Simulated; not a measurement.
# Timings for C2H4F3InO: HF and r²SCAN

C2H4F3InO has 11 atoms, and is taken here as neutral and with spin multiplicity 1. A run at the r²SCAN-D4/def2-SVP level (130 basis functions) finished in 3.9 s, on 2 threads of an Arm Neoverse V1.

Neighbour distances include: In–F 2.16 Å, C–F 1.42 Å, C–O 1.29 Å, C–C 1.51 Å. No bond of normal length joins C2H4F2O and InF, which come within 1.62 Å. Single points, run with an electronic-structure code. Each run used 2 threads of an Arm Neoverse V1.

| Method | Basis | Energy (hartree) | HOMO–LUMO gap (eV) | Wall time | Notes |
| --- | --- | --- | --- | --- | --- |
| r²SCAN-D4 | def2-SVP (130 functions) | −643.12317 | 4.89 | 3.9 s | no search from other starts; core potential |
| HF | STO-3G (61 functions) | −6127.94931 | – | 0.74 s |  |

No cost ratio is given, since the runs differ in settings.

The r²SCAN-D4/def2-SVP run was launched with `dft run input.yaml --threads 2 --pin off --max-ram 6090MiB --events-out events.jsonl --progress --plain --runs-dir runs`.

Times are wall-clock times, each measured once on a shared host, where other jobs can slow it. The times of the program are those of a development build of December 2026. Unless noted, its times include a search for a lower state from other starts. The results hold for the settings shown, and need not be converged.
